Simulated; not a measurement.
# Timings for PtO: PBE, B2PLYP and more

PtO (SMILES [O]=[Pt]) has 2 atoms, and is taken here as neutral and with spin multiplicity 3, which need not be its ground state. A geometry optimisation at the B2PLYP/def2-TZVPP level (87 basis functions) finished in 1.8 min, on 2 threads of an AMD EPYC (Zen 3). Every run below took under five minutes.

Neighbour distances at the start: Pt–O 1.71 Å. Geometry optimisations, computed with an electronic-structure code. Settings: def2-TZVPP (87 functions); unrestricted; core potential. Each one ran with 2 threads of an AMD EPYC (Zen 3).

| Method | Energy (hartree) | Dipole (D) | Wall time | Notes |
| --- | --- | --- | --- | --- |
| PBE-D4 | −194.49806 | 2.31 | 64 s |  |
| r²SCAN-D4 | −194.53786 | 2.46 | 41 s |  |
| B3LYP-D4 | −194.55756 | 2.68 | 39 s |  |
| B2PLYP | −194.33112 | – | 1.8 min | 1 frozen orbital |

No ratio to PBE-D4 is drawn for r²SCAN-D4, B3LYP-D4 or B2PLYP, because of possibly different numbers of steps.

The B2PLYP run was launched with `dft run input.yaml --threads 2 --pin off --max-ram 5120MiB --backend cpu --events-out ev --progress --plain --runs-dir out`.

Times are wall-clock times, each measured once on a host shared with other jobs, which makes it rough. The times of the program are those of a development build of December 2026. Unless noted, its times include a search for a lower state from other starts. Results belong to these settings; their convergence is not shown here.
